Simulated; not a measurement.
How long does CCSD(T) take for Li7Al?

Li7Al has 8 atoms, and is taken here as neutral and with spin multiplicity 1. A run at the CCSD(T)/def2-TZVPP level (175 basis functions) took 24 s, on 4 threads of an Arm Neoverse V2, building on an earlier run. Every run below took under a minute.

Neighbour distances: Li–Al 2.63 to 2.78 Å, Li–Li 2.64 to 3.20 Å. Single points, computed with an electronic-structure code. Settings: no search from other starts; started from an earlier run. Each run used 4 threads of an Arm Neoverse V2.

Method     Basis                       Energy (hartree)  Correlation energy (hartree)  HOMO–LUMO gap (eV)  Dipole (D)  Wall time  Notes
LDA        def2-TZVP (135 functions)   −293.09016        –                             0.75                –           0.70 s
PBE-D4     def2-TZVP (135 functions)   −294.79785        –                             0.78                2.89        1.4 s      also forces
r²SCAN-D4  def2-TZVP (135 functions)   −295.01568        –                             0.94                –           2.6 s
PBE0-D4    def2-TZVP (135 functions)   −294.84336        –                             1.72                –           1.4 s
ωB97M-V    def2-TZVP (135 functions)   −294.98152        –                             3.93                –           6.0 s
CCSD(T)    def2-TZVPP (175 functions)  −294.53178        −0.48819                      –                   –           24 s       5 frozen orbitals

No ratio to PBE-D4/def2-TZVP is drawn for the higher levels, since the runs differ in settings.

The CCSD(T)/def2-TZVPP run was launched with:
    dft run in.yaml --threads 4 --pin off --events-out ev --progress --plain --max-ram 3916MiB

Each time is the wall time of a single run on a shared host, where other jobs can slow it. The times of the program are those of a development build of December 2026. The results hold for the settings shown, and need not be converged.
